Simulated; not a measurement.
# Timings for C2H4CuI: PBE, PBE0 and more

C2H4CuI has 8 atoms, and is taken here with a charge of +1 and with spin multiplicity 2. A run at the PBE0-D4/def2-TZVP level (181 basis functions) took 15 s, on 4 threads of an Arm Neoverse V1, building on an earlier run. Every run below took under a minute.

Neighbour distances: Cu–I 2.41 Å, Cu–C 2.04 Å, C–C 1.39 Å, C–H 1.10 Å. Single points, run with an electronic-structure code. Settings: unrestricted; no search from other starts; core potential. Hardware for each run: 4 threads of an Arm Neoverse V1.
- PBE-D4 (def2-TZVP, 181 functions; started from an earlier run): 6.5 s; energy −2016.27108 hartree
- r²SCAN-D4 (def2-TZVP, 181 functions; started from an earlier run): 23 s; energy −2016.68587 hartree
- B3LYP (def2-mTZVPP, 127 functions; also forces): 4.1 s; energy −2016.67212 hartree
- PBE0-D4 (def2-TZVP, 181 functions; started from an earlier run): 15 s; energy −2016.29631 hartree

No ratio to PBE-D4/def2-TZVP is drawn for r²SCAN-D4/def2-TZVP, B3LYP/def2-mTZVPP or PBE0-D4/def2-TZVP, because of different settings or a start from an earlier run.

The PBE0-D4/def2-TZVP run was launched with `dft run in.yaml --threads 4 --pin off --events-out ev --progress --plain --max-ram 3916MiB`.

Each time is the wall time of a single run on a shared host, where other jobs can slow it. The times of the program are those of a development build of December 2026. Results belong to these settings; their convergence is not shown here.
